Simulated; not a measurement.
# The cost of calculations on ZrGa2SiTe2

The system is a crystal of composition ZrGa2SiTe2. A run at the r²SCAN level (6 atoms, 12×12×4 k mesh) took 66 s, on 1 thread of an Arm Neoverse V1. Every run below took under five minutes.

Cell: 6 atoms, space group P-3m1, edges of 4.010, 4.010 and 11.469 Å, angles of 90°, 90° and 120°, 26.62 Å³ per atom. Single points with forces and stress, computed with an electronic-structure code. Settings: a 12×12×4 k mesh; no spin polarisation. Hardware for each run: 1 thread of an Arm Neoverse V1.

| Method | Basis | Gap (eV) | Pressure (GPa) | Largest force (eV/Å) | Wall time | Notes |
| --- | --- | --- | --- | --- | --- | --- |
| PBE | PAW, 420 eV | none | 0.0 | 0.001 | 2.5 min | also bands on a path, DOS, Bader charges, populations and fields on a grid |
| r²SCAN | PAW, 500 eV | none | −1.0 | 0.105 | 66 s |  |

No cost ratio is given, since the runs differ in settings.

The r²SCAN run was launched with `dft run input.yaml --threads 1 --pin off --max-ram 2560MiB --backend cpu --events-out ev --progress --plain --runs-dir out`.

Times are wall-clock times, each measured once on a shared host, where other jobs can slow it. The times of the program are those of a development build of December 2026. The results hold for the settings shown, and need not be converged.
